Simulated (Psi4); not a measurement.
# CH5BCl: results and run times by method

CH5BCl has 8 atoms, and is taken here as neutral and with spin multiplicity 2. A run at the CCSD/6-311+G** level (104 basis functions) needed 2.4 min in Psi4, on 1 thread of an Intel Xeon Platinum 8488C (Sapphire Rapids). Every run below took under five minutes.

Neighbour distances: B–Cl 1.90 Å, B–C 1.63 Å, C–H 1.09 Å, B–H 1.21 Å. Single points, computed with Psi4 1.11. Settings: unrestricted.
- TPSS (6-311+G**, 104 functions): 2.0 min on 1 thread of an Intel Xeon 6975P-C (Granite Rapids); energy −526.17566 hartree, dipole 0.37 D
- HF (3-21G, 41 functions): 2.3 s on 1 thread of an Intel Xeon Platinum 8259CL (Cascade Lake); energy −522.31262 hartree, dipole 1.62 D
- B3LYP (6-31G*, 59 functions; Cartesian functions; also forces): 38 s on 1 thread of an Intel Xeon Platinum 8259CL (Cascade Lake); energy −526.10376 hartree, dipole 0.31 D
- HSE06 (6-311+G**, 104 functions): 2.2 min on 1 thread of an Intel Xeon Platinum 8259CL (Cascade Lake); energy −525.90960 hartree, dipole 0.36 D
- B2PLYP (6-311+G**, 104 functions; 7 frozen orbitals; density fitting for correlation): 33 s on 1 thread of an Intel Xeon 6975P-C (Granite Rapids); energy −525.89218 hartree
- CCSD (6-311+G**, 104 functions; 7 frozen orbitals): 2.4 min on 1 thread of an Intel Xeon Platinum 8488C (Sapphire Rapids); energy −525.35212 hartree, correlation energy −0.44972 hartree

No ratio to TPSS/6-311+G** is drawn for the higher levels, since the runs differ in hardware or settings. The T1 diagnostic reaches 0.065, so coupled cluster is less dependable here than usual.

The CCSD/6-311+G** run was launched with `psi4 -n 1 input.inp input.out`.

Each time is the wall time of a single run on a host shared with other jobs, which makes it rough. Results belong to these settings; their convergence is not shown here.
